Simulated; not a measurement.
# The cost of calculations on AlPN

AlPN has 3 atoms, and is taken here with a charge of +1 and with spin multiplicity 3, which need not be its ground state. A run at the RPA@PBE/cc-pVTZ level (98 basis functions) needed 10 s, on one NVIDIA H100 GPU and 2 threads of an AMD EPYC 7R13 (Zen 3).

Neighbour distances: Al–P 2.16 Å, Al–N 1.85 Å. Single points, run with an electronic-structure code. Settings: unrestricted.

| Method | Basis | Energy (hartree) | Correlation energy (hartree) | Wall time | Hardware | Notes |
| --- | --- | --- | --- | --- | --- | --- |
| PBE | cc-pVTZ (98 functions) | −637.73725 | – | 14 s | 1 × NVIDIA H100 + 2 threads, AMD EPYC 7R13 (Zen 3) |  |
| r²SCAN | cc-pVTZ (98 functions) | −638.01670 | – | 10 s | 1 × NVIDIA H100 + 2 threads, AMD EPYC 7R13 (Zen 3) | also forces |
| HF | cc-pVTZ (98 functions) | −636.78224 | – | 19 s | 1 thread, AMD EPYC 7R13 (Zen 3) |  |
| B3LYP | cc-pVTZ (98 functions) | −638.13383 | – | 10 s | 1 × NVIDIA H100 + 2 threads, AMD EPYC 7R13 (Zen 3) |  |
| CAM-B3LYP | cc-pVTZ (98 functions) | −638.08085 | – | 9.0 s | 1 × NVIDIA H100 + 2 threads, AMD EPYC 7R13 (Zen 3) |  |
| ωB97M-V | cc-pVTZ (98 functions) | −638.04497 | – | 11 s | 1 × NVIDIA H100 + 2 threads, AMD EPYC 7R13 (Zen 3) | also forces |
| B2PLYP | cc-pVTZ (98 functions) | −637.81930 | – | 13 s | 1 × NVIDIA H100 + 2 threads, AMD EPYC 7R13 (Zen 3) | 11 frozen orbitals |
| MP2 | cc-pVDZ (50 functions) | −636.94326 | −0.19991 | 6.5 s | 1 thread, Arm Neoverse V1 | 11 frozen orbitals; density fitting; also forces |
| RPA@PBE | cc-pVTZ (98 functions) | −637.27212 | −0.52945 | 10 s | 1 × NVIDIA H100 + 2 threads, AMD EPYC 7R13 (Zen 3) | 11 frozen orbitals |
| CCSD(T) | cc-pVDZ (50 functions) | −636.95696 | −0.26310 | 1.3 s | 1 thread, Arm Neoverse V1 | 11 frozen orbitals; no search from other starts |

No ratio to PBE/cc-pVTZ is drawn for the higher levels, because of different hardware or settings or searches for a lower state. ⟨S²⟩ of the unrestricted determinant reaches 3.09, against 2.00 for a pure spin state.

Another geometry was used too. Neighbour distances: Al–P 2.20 Å, Al–N 1.82 Å. Single points, run with an electronic-structure code.

| Method | Basis | Energy (hartree) | Wall time | Hardware | Notes |
| --- | --- | --- | --- | --- | --- |
| PBE | def2-QZVPP (197 functions) | −637.75842 | 82 s | 1 thread, Arm Neoverse V2 | unrestricted |
| SC-NEVPT2(6,7) | STO-3G (23 functions) | −629.52855 | 3.2 s | 1 thread, Arm Neoverse V1 | frozen core; restricted open-shell |

No cost ratio is given, since the runs differ in hardware and settings. ⟨S²⟩ of the unrestricted determinant reaches 2.95, against 2.00 for a pure spin state.

The RPA@PBE/cc-pVTZ run was launched with `dft run in.yaml --threads 2 --pin off --events-out ev --progress --plain --max-ram 24576MiB --backend cuda --devices 0, --max-vram 18GiB`.

Each time is the wall time of a single run on a shared host, where other jobs can slow it. Other jobs may have used the GPU too. The program was a development build of December 2026, and later builds may differ in speed. Unless noted, its times include a search for a lower state from other starts. The results hold for the settings shown, and need not be converged.
